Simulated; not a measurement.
# K3Sn3I9 at 6 levels of theory: results, times and hardware

K3Sn3I9 has 15 atoms, and is taken here as neutral and with spin multiplicity 1. A run at the RPA@PBE/def2-SVP level (384 basis functions) needed 12 s, on one NVIDIA H100 GPU and 2 threads of an AMD EPYC 7R13 (Zen 3), building on an earlier run. Every run below took under a minute.

Neighbour distances: Sn–I 3.02 to 3.33 Å, K–I 3.45 to 3.67 Å, K–K 4.95 Å. Single points, run with an electronic-structure code. Settings: no search from other starts. Each one ran with one NVIDIA H100 GPU and 2 threads of an AMD EPYC 7R13 (Zen 3).

| Method | Basis | Energy (hartree) | Correlation energy (hartree) | HOMO–LUMO gap (eV) | Wall time | Notes |
| --- | --- | --- | --- | --- | --- | --- |
| PBE-D4 | def2-SVP (384 functions) | −5121.85212 | – | 2.29 | 4.0 s | core potential; started from an earlier run |
| r²SCAN-D4 | def2-TZVP (699 functions) | −5124.09611 | – | 2.71 | 8.0 s | density fitting; core potential; started from an earlier run |
| HF | STO-3G (363 functions) | −81326.23794 | – | 7.73 | 7.5 s |  |
| PBE0-D4 | def2-SVP (384 functions) | −5122.25413 | – | 3.87 | 8.0 s | core potential; started from an earlier run |
| MP2 | def2-SVP (384 functions) | −5109.51070 | −1.58400 | – | 6.5 s | 63 frozen orbitals; core potential; started from an earlier run |
| RPA@PBE | def2-SVP (384 functions) | −5110.20663 | −2.42159 | – | 12 s | 63 frozen orbitals; core potential; started from an earlier run |

No ratio to PBE-D4/def2-SVP is drawn for the higher levels, because of different settings or a start from an earlier run.

The RPA@PBE/def2-SVP run was launched with `dft run in.yaml --threads 2 --pin off --events-out ev --progress --plain --max-ram 22528MiB --backend cuda --devices 0, --max-vram 18GiB`.

Times are wall-clock times, each measured once on a host shared with other jobs, which makes it rough. Other jobs may have used the GPU too. The program was a development build of December 2026, and later builds may differ in speed. Results belong to these settings; their convergence is not shown here.
